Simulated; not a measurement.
# C3H6F4Si: results and run times by method

C3H6F4Si (SMILES C[SiH](F)CC(F)(F)F) has 14 atoms, and is taken here as neutral and with spin multiplicity 1. A run at the CCSD(T)/def2-SVP level (146 basis functions) needed 28 s, on 2 threads of an Intel Xeon 6975P-C (Granite Rapids).

Neighbour distances include: Si–F 1.63 Å, Si–C 1.86 to 1.90 Å, C–F 1.34 to 1.35 Å, C–C 1.51 Å. Single points, run with an electronic-structure code. Each one ran with 2 threads of an Intel Xeon 6975P-C (Granite Rapids).

| Method | Basis | Energy (hartree) | Correlation energy (hartree) | HOMO–LUMO gap (eV) | Dipole (D) | Wall time | Notes |
| --- | --- | --- | --- | --- | --- | --- | --- |
| PBE0 | def2-SVPD (224 functions) | −805.80609 | – | 9.84 | 2.50 | 7.8 s | also forces |
| MP2 | def2-TZVPP (343 functions) | −805.74877 | −1.61962 | – | – | 12 s | 12 frozen orbitals |
| CCSD(T) | def2-SVP (146 functions) | −804.71291 | −1.32501 | – | – | 28 s | 12 frozen orbitals |

No ratio to PBE0/def2-SVPD is drawn for MP2/def2-TZVPP or CCSD(T)/def2-SVP, since the runs differ in settings.

Another geometry was used too. Neighbour distances include: Si–F 1.62 Å, Si–C 1.89 to 1.91 Å, C–F 1.35 Å, C–C 1.50 Å. Single point, computed with an electronic-structure code. Settings: def2-SVP (146 functions); no search from other starts. r²SCAN-D4 took 2.1 s on 4 threads of an Arm Neoverse V1. Result: energy −806.14376 hartree.

The CCSD(T)/def2-SVP run was launched with `dft run input.yaml --threads 2 --pin off --max-ram 5220MiB --events-out events.jsonl --progress --plain --runs-dir runs`.

Times are wall-clock times, each measured once on a shared host, where other jobs can slow it. The program was a development build of December 2026, and later builds may differ in speed. Unless noted, its times include a search for a lower state from other starts. Results belong to these settings; their convergence is not shown here.
